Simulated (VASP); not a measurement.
# CHBr3: results and run times by method

The system is a crystal of composition CHBr3. A run at the r²SCAN level (10 atoms, 4×4×3 k mesh) needed 15 min in VASP, with 1 MPI rank on an Intel Xeon (Emerald Rapids).

Cell: 10 atoms, space group P6_3, edges of 6.295, 6.295 and 7.253 Å, angles of 90°, 90° and 60°, 24.89 Å³ per atom. Single points with forces and stress, computed with VASP 6.6.1. Settings: a 4×4×3 k mesh; no spin polarisation. Hardware for each run: 1 MPI rank on an Intel Xeon (Emerald Rapids).
- revPBE (plane waves to 600 eV with PAW (Br, C, H); also fields on a grid): 3.7 min; gap 3.86 eV, pressure 3.7 GPa, largest force 0.670 eV/Å
- r²SCAN (plane waves to 660 eV with PAW (Br, C, H)): 15 min; gap 4.14 eV, pressure 1.3 GPa, largest force 0.643 eV/Å

No cost ratio is given, since the runs differ in settings. The forces show that the atoms are well away from equilibrium. The time of r²SCAN includes a first step with PBE, which took 4.2 min.

Each step of the r²SCAN run was launched with `mpirun -np 1 vasp_std > vasp.out`.

Times are wall-clock times, each measured once on a host shared with other jobs, which makes it rough. Gaps are read on the k mesh, which can miss the band edges. Results belong to these settings; their convergence is not shown here.
